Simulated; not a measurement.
# BaCoO3: results and run times by method

The system is a crystal of composition BaCoO3. A run at the r²SCAN level (5 atoms, 10×10×10 k mesh) took 17 s, on 1 thread of an Arm Neoverse V1.

Cell: 5 atoms, space group Pm-3m, edges of 3.982 Å, angles of 90°, 12.62 Å³ per atom. Single points with forces and stress, computed with an electronic-structure code. Settings: a 10×10×10 k mesh; no spin polarisation. Each one ran with 1 thread of an Arm Neoverse V1.
- PBE (plane waves to 420 eV with PAW): 6.1 s; no gap, pressure −6.9 GPa
- r²SCAN (plane waves to 500 eV with PAW): 17 s; no gap, pressure −11.8 GPa

No ratio is drawn from the two times, since the runs differ in settings.

The r²SCAN run was launched with `dft run input.yaml --threads 1 --pin off --max-ram 2560MiB --backend cpu --events-out ev --progress --plain --runs-dir out`.

Each time is the wall time of a single run on a host shared with other jobs, which makes it rough. The program was a development build of December 2026, and later builds may differ in speed. The results hold for the settings shown, and need not be converged.
